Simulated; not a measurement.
# The cost of calculations on Au5Cl4

Au5Cl4 has 9 atoms, and is taken here with a charge of +1 and with spin multiplicity 1. A run at the RPA@PBE/def2-SVP level (232 basis functions) needed 20 s, on 4 threads of an Arm Neoverse V1, building on an earlier run. Every run below took under a minute.

Neighbour distances: Au–Au 2.77 Å, Au–Cl 2.35 Å. Single points, computed with an electronic-structure code. Settings: no search from other starts; core potential; started from an earlier run. Each run used 4 threads of an Arm Neoverse V1.

| Method | Basis | Energy (hartree) | Correlation energy (hartree) | HOMO–LUMO gap (eV) | Wall time | Notes |
| --- | --- | --- | --- | --- | --- | --- |
| PBE-D4 | def2-SVP (232 functions) | −2518.38411 | – | 1.75 | 6.5 s |  |
| r²SCAN-D4 | def2-TZVP (348 functions) | −2519.78061 | – | 1.99 | 24 s |  |
| PBE0-D4 | def2-SVP (232 functions) | −2518.28810 | – | 3.57 | 13 s |  |
| MP2 | def2-SVP (232 functions) | −2513.73290 | −2.38339 | – | 12 s | 20 frozen orbitals |
| RPA@PBE | def2-SVP (232 functions) | −2514.39323 | −3.22959 | – | 20 s | 20 frozen orbitals |

No ratio to PBE-D4/def2-SVP is drawn for the higher levels, because of different settings or a start from an earlier run.

The RPA@PBE/def2-SVP run was launched with `dft run in.yaml --threads 4 --pin off --events-out ev --progress --plain --max-ram 4787MiB`.

Each time is the wall time of a single run on a shared host, where other jobs can slow it. The times of the program are those of a development build of December 2026. Results belong to these settings; their convergence is not shown here.
